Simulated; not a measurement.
How long does r²SCAN take for BaSr3Ti4O12?

The system is a crystal of composition BaSr3Ti4O12. A relaxation of the atoms at the r²SCAN level (20 atoms, 8×8×2 k mesh) took 5.5 min, on 4 threads of an Intel Xeon at 2.5 GHz (Skylake/Cascade Lake).

Starting cell: 20 atoms, space group P4/mmm, edges of 3.968, 3.968 and 15.876 Å, angles of 90°, 12.50 Å³ per atom. Relaxations of the atoms, computed with an electronic-structure code. Settings: an 8×8×2 k mesh; no spin polarisation. Each run used 4 threads of an Intel Xeon at 2.5 GHz (Skylake/Cascade Lake).

Method  Basis        Gap (eV)  Wall time  Notes
PBEsol  PAW, 420 eV  1.75      1.8 min
r²SCAN  PAW, 500 eV  2.16      5.5 min    also fields on a grid

No ratio is drawn from the two times, since the runs differ in settings.

The r²SCAN run was launched with:
    dft run input.yaml --threads 4 --pin off --max-ram 10240MiB --backend cpu --events-out ev --progress --plain --runs-dir out

Times are wall-clock times, each measured once on a shared host, where other jobs can slow it. The program was a development build of December 2026, and later builds may differ in speed. Gaps are read on the k mesh, which can miss the band edges. Results belong to these settings; their convergence is not shown here.
